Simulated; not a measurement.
How long does PBE0 take for Li2Al3?

Li2Al3 has 5 atoms, and is taken here with a charge of −1 and with spin multiplicity 3, which need not be its ground state. A run at the PBE0-D4/def2-TZVPD level (163 basis functions) finished in 12 s, on 2 threads of an Arm Neoverse V1. Every run below took under a minute.

Neighbour distances: Al–Al 2.47 to 2.95 Å, Li–Al 2.70 to 2.80 Å. Single points, computed with an electronic-structure code. Settings: def2-TZVPD (163 functions); unrestricted; no search from other starts. Each run used 2 threads of an Arm Neoverse V1.

Method     Energy (hartree)  Wall time  Notes
PBE-D4     −741.92482        6.5 s      started from an earlier run
r²SCAN-D4  −742.26922        31 s       started from an earlier run
PBE0-D4    −741.98711        12 s

No ratio to PBE-D4 is drawn for r²SCAN-D4 or PBE0-D4, because of different settings or a start from an earlier run. The highest filled level lies above zero in at least one run, where the extra charge is then held only by the finite basis.

The PBE0-D4 run was launched with:
    dft run in.yaml --threads 2 --pin off --events-out ev --progress --plain --max-ram 4352MiB

Times are wall-clock times, each measured once on a shared host, where other jobs can slow it. The times of the program are those of a development build of December 2026. The results hold for the settings shown, and need not be converged.
